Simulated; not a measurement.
# B2SiH6O at 11 levels of theory: results, times and hardware

B2SiH6O (SMILES BO[SiH2]B) has 10 atoms, and is taken here as neutral and with spin multiplicity 1. A run at the CCSD(T)/def2-TZVPP level (219 basis functions) took 84 s, on 2 threads of an Arm Neoverse V2.

Neighbour distances include: Si–O 1.67 Å, B–Si 2.00 Å, B–O 1.34 Å, Si–H 1.49 Å. Single points, computed with an electronic-structure code. Each one ran with 2 threads of an Arm Neoverse V2.

| Method | Basis | Energy (hartree) | Correlation energy (hartree) | HOMO–LUMO gap (eV) | Dipole (D) | Wall time | Notes |
| --- | --- | --- | --- | --- | --- | --- | --- |
| LDA | def2-TZVPP (219 functions) | −415.77272 | – | 2.98 | – | 1.5 s |  |
| BLYP-D4 | def2-TZVPP (219 functions) | −418.06790 | – | 3.33 | – | 2.7 s |  |
| B97M-V | def2-TZVPP (219 functions) | −418.02957 | – | 3.85 | – | 12 s |  |
| r²SCAN-D4 | def2-TZVPP (219 functions) | −418.00044 | – | 3.89 | 1.21 | 6.0 s | also forces |
| BHLYP-D4 | def2-TZVPP (219 functions) | −418.05939 | – | 8.03 | – | 3.2 s |  |
| HSE06-D4 | def2-TZVPP (219 functions) | −417.80916 | – | 4.89 | – | 3.4 s |  |
| PBE0-D4 | def2-TZVPP (219 functions) | −417.82398 | – | 5.68 | – | 3.0 s |  |
| PBE-QIDH | def2-TZVPP (219 functions) | −417.71836 | – | – | – | 6.0 s | 8 frozen orbitals |
| MP2 | def2-QZVPP (421 functions) | −417.37451 | −0.59630 | – | – | 24 s | 8 frozen orbitals |
| RPA@PBE | def2-TZVPP (219 functions) | −417.71006 | −0.99708 | – | – | 7.0 s | 8 frozen orbitals |
| CCSD(T) | def2-TZVPP (219 functions) | −417.38732 | −0.62491 | – | – | 84 s | 8 frozen orbitals |

With matching settings and hardware, PBE-QIDH/def2-TZVPP took about 4.0 times as long as LDA/def2-TZVPP, RPA@PBE/def2-TZVPP about 4.7 times and CCSD(T)/def2-TZVPP about 56 times. No ratio to LDA/def2-TZVPP is drawn for r²SCAN-D4/def2-TZVPP or MP2/def2-QZVPP, since the runs differ in settings.

The CCSD(T)/def2-TZVPP run was launched with `dft run in.yaml --threads 2 --pin off --events-out ev --progress --plain --max-ram 4352MiB`.

Each time is the wall time of a single run on a shared host, where other jobs can slow it. The program was a development build of December 2026, and later builds may differ in speed. Unless noted, its times include a search for a lower state from other starts. The results hold for the settings shown, and need not be converged.
